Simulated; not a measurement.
# How long does CCSD(T) take for KNa3?

KNa3 has 4 atoms, and is taken here as neutral and with spin multiplicity 5, which need not be its ground state. A run at the CCSD(T)/def2-TZVPP level (129 basis functions) took 73 s, on 4 threads of an Arm Neoverse V1, building on an earlier run. Every run below took under five minutes.

Neighbour distances: K–Na 4.17 to 4.20 Å, Na–Na 3.76 to 3.77 Å. Single points, computed with an electronic-structure code. Settings: unrestricted; no search from other starts. Each run used 4 threads of an Arm Neoverse V1.

| Method | Basis | Energy (hartree) | Correlation energy (hartree) | Wall time | Notes |
| --- | --- | --- | --- | --- | --- |
| BLYP | def2-TZVP (129 functions) | −1086.73965 | – | 3.0 s | started from an earlier run |
| PBE | def2-TZVP (129 functions) | −1086.18804 | – | 2.6 s | started from an earlier run |
| r²SCAN | def2-TZVP (129 functions) | −1086.62637 | – | 6.5 s | started from an earlier run |
| HF | 6-31G (66 functions) | −1084.63692 | – | 0.60 s |  |
| B3LYP | def2-TZVP (129 functions) | −1086.79978 | – | 3.3 s | started from an earlier run |
| BHLYP | def2-TZVP (129 functions) | −1086.72123 | – | 3.9 s | started from an earlier run |
| CAM-B3LYP | def2-TZVP (129 functions) | −1086.72912 | – | 3.8 s | started from an earlier run |
| B2PLYP | def2-TZVP (129 functions) | −1086.38341 | – | 4.8 s | 8 frozen orbitals; started from an earlier run |
| MP2 | def2-TZVP (129 functions) | −1085.36839 | −0.66409 | 2.3 s | 8 frozen orbitals; started from an earlier run |
| RPA@PBE | def2-TZVP (129 functions) | −1085.72894 | −1.04194 | 3.8 s | 8 frozen orbitals; started from an earlier run |
| CCSD(T) | def2-TZVPP (129 functions) | −1085.41160 | −0.70730 | 73 s | 8 frozen orbitals; started from an earlier run |

No ratio to PBE/def2-TZVP is drawn for the higher levels, because of different settings or a start from an earlier run.

The CCSD(T)/def2-TZVPP run was launched with `dft run in.yaml --threads 4 --pin off --events-out ev --progress --plain --max-ram 3916MiB`.

Times are wall-clock times, each measured once on a shared host, where other jobs can slow it. The program was a development build of December 2026, and later builds may differ in speed. Results belong to these settings; their convergence is not shown here.
